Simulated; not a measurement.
# C2H9AlF2O: results and run times by method

C2H9AlF2O has 15 atoms, and is taken here as neutral and with spin multiplicity 1. A run at the CCSD(T)/def2-TZVPP level (323 basis functions) took 5.5 s, on one NVIDIA H100 GPU and 4 threads of an AMD EPYC 7R13 (Zen 3). Every run below took under ten seconds.

Neighbour distances include: Al–F 1.68 Å, Al–O 1.69 Å, Al–C 1.92 Å, F–H 0.94 Å. No bond of normal length joins CH4AlFO, CH4 and HF, which come within 1.65 Å. The geometry need not be a minimum. Single points, run with an electronic-structure code.

| Method | Basis | Energy (hartree) | Correlation energy (hartree) | HOMO–LUMO gap (eV) | Wall time | Hardware | Notes |
| --- | --- | --- | --- | --- | --- | --- | --- |
| LDA | def2-TZVPP (323 functions) | −595.63690 | – | – | 1.9 s | 1 × NVIDIA H100 + 4 threads, AMD EPYC 7R13 (Zen 3) |  |
| PBE-D4 | def2-TZVPP (323 functions) | −598.77558 | – | – | 1.9 s | 1 × NVIDIA H100 + 4 threads, AMD EPYC 7R13 (Zen 3) |  |
| B97M-V | def2-TZVPP (323 functions) | −599.14666 | – | – | 2.2 s | 1 × NVIDIA H100 + 4 threads, AMD EPYC 7R13 (Zen 3) |  |
| r²SCAN-D4 | def2-TZVPP (323 functions) | −599.10583 | – | – | 2.4 s | 1 × NVIDIA H100 + 4 threads, AMD EPYC 7R13 (Zen 3) |  |
| HF | STO-3G (43 functions) | −589.02902 | – | – | 0.20 s | 4 threads, AMD EPYC 7R13 (Zen 3) |  |
| B3LYP-D4 | def2-TZVPP (323 functions) | −599.35292 | – | – | 1.6 s | 1 × NVIDIA H100 + 4 threads, AMD EPYC 7R13 (Zen 3) |  |
| PBE0-D4 | def2-TZVPP (323 functions) | −598.81545 | – | 8.87 | 1.7 s | 1 × NVIDIA H100 + 4 threads, AMD EPYC 7R13 (Zen 3) |  |
| ωB97M-V | def2-TZVPP (323 functions) | −599.15258 | – | – | 2.7 s | 1 × NVIDIA H100 + 4 threads, AMD EPYC 7R13 (Zen 3) |  |
| B2PLYP | def2-TZVPP (323 functions) | −598.95413 | – | – | 3.4 s | 1 × NVIDIA H100 + 4 threads, AMD EPYC 7R13 (Zen 3) | 10 frozen orbitals |
| MP2 | def2-QZVPP (625 functions) | −598.31420 | −1.32888 | – | 3.7 s | 1 × NVIDIA H100 + 4 threads, AMD EPYC 7R13 (Zen 3) | 10 frozen orbitals |
| RPA@PBE | def2-TZVPP (323 functions) | −598.84123 | −1.94823 | – | 2.8 s | 1 × NVIDIA H100 + 4 threads, AMD EPYC 7R13 (Zen 3) | 10 frozen orbitals |
| CCSD(T) | def2-TZVPP (323 functions) | −598.26790 | −1.30740 | – | 5.5 s | 1 × NVIDIA H100 + 4 threads, AMD EPYC 7R13 (Zen 3) | 10 frozen orbitals |

No ratio to PBE-D4/def2-TZVPP is drawn for the higher levels, because of different settings or a GPU on a shared host.

The CCSD(T)/def2-TZVPP run was launched with `dft run in.yaml --threads 4 --pin off --events-out ev --progress --plain --max-ram 46080MiB --backend cuda --devices 0, --max-vram 37GiB`.

Times are wall-clock times, each measured once on a host shared with other jobs, which makes it rough. Other jobs may have used the GPU too. The program was a development build of December 2026, and later builds may differ in speed. Unless noted, its times include a search for a lower state from other starts. Results belong to these settings; their convergence is not shown here.
